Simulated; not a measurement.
Timings for GaNH3SeF2: r²SCAN, CCSD(T) and more

GaNH3SeF2 (SMILES N[SeH+][Ga]([F])[F]) has 8 atoms, and is taken here with a charge of +1 and with spin multiplicity 1. A run at the CCSD(T)/def2-SVP level (121 basis functions) needed 30 s, on 2 threads of an Arm Neoverse V1. Every run below took under a minute.

Neighbour distances include: Ga–Se 2.46 Å, N–Se 1.82 Å, Ga–F 1.71 to 1.73 Å, Se–H 1.49 Å. Single points, computed with an electronic-structure code. Each one ran with 2 threads of an Arm Neoverse V1.

Method   Basis                       Energy (hartree)  Correlation energy (hartree)  Wall time  Notes
MP2      def2-TZVPP (231 functions)  −4579.29308       −1.20176                      7.8 s      21 frozen orbitals
CCSD(T)  def2-SVP (121 functions)    −4578.23157       −1.01870                      30 s       21 frozen orbitals

No ratio is drawn from the two times, since the runs differ in settings.

Another geometry was used too. Neighbour distances include: Ga–Se 2.55 Å, N–Se 1.80 Å, Ga–F 1.74 to 1.75 Å, Se–H 1.47 Å. Single point, computed with an electronic-structure code. Settings: def2-SVP (121 functions); no search from other starts. r²SCAN-D4 took 2.8 s on 2 threads of an Arm Neoverse V1. Result: energy −4581.56113 hartree.

The CCSD(T)/def2-SVP run was launched with:
    dft run input.yaml --threads 2 --pin off --max-ram 4350MiB --events-out events.jsonl --progress --plain --runs-dir runs

Times are wall-clock times, each measured once on a shared host, where other jobs can slow it. The times of the program are those of a development build of December 2026. Unless noted, its times include a search for a lower state from other starts. Results belong to these settings; their convergence is not shown here.
